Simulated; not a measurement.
# How long does r²SCAN take for LiMg14YO16?

The system is a periodic cell of composition LiMg14YO16. A run at the r²SCAN level (32 atoms, 3×3×6 k mesh) needed 1.9 min, on 1 thread of an Arm Neoverse V2. Every run below took under five minutes.

Cell: 32 atoms, space group P4/mmm, edges of 8.631, 8.631 and 4.320 Å, angles of 90°, 10.06 Å³ per atom. Single points with forces, stress, populations and field gradients, computed with an electronic-structure code. Settings: a 3×3×6 k mesh; no spin polarisation. Each run used 1 thread of an Arm Neoverse V2.

| Method | Basis | Gap (eV) | Pressure (GPa) | Largest force (eV/Å) | Wall time |
| --- | --- | --- | --- | --- | --- |
| PBE | PAW, 420 eV | 3.86 | −0.6 | 0.116 | 60 s |
| r²SCAN | PAW, 500 eV | 4.68 | −5.4 | 0.078 | 1.9 min |

No cost ratio is given, since the runs differ in settings.

The r²SCAN run was launched with `dft run input.yaml --threads 1 --pin off --max-ram 2560MiB --backend cpu --events-out ev --progress --plain --runs-dir out`.

Each time is the wall time of a single run on a host shared with other jobs, which makes it rough. The times of the program are those of a development build of December 2026. Gaps are read on the k mesh, which can miss the band edges. The results hold for the settings shown, and need not be converged.
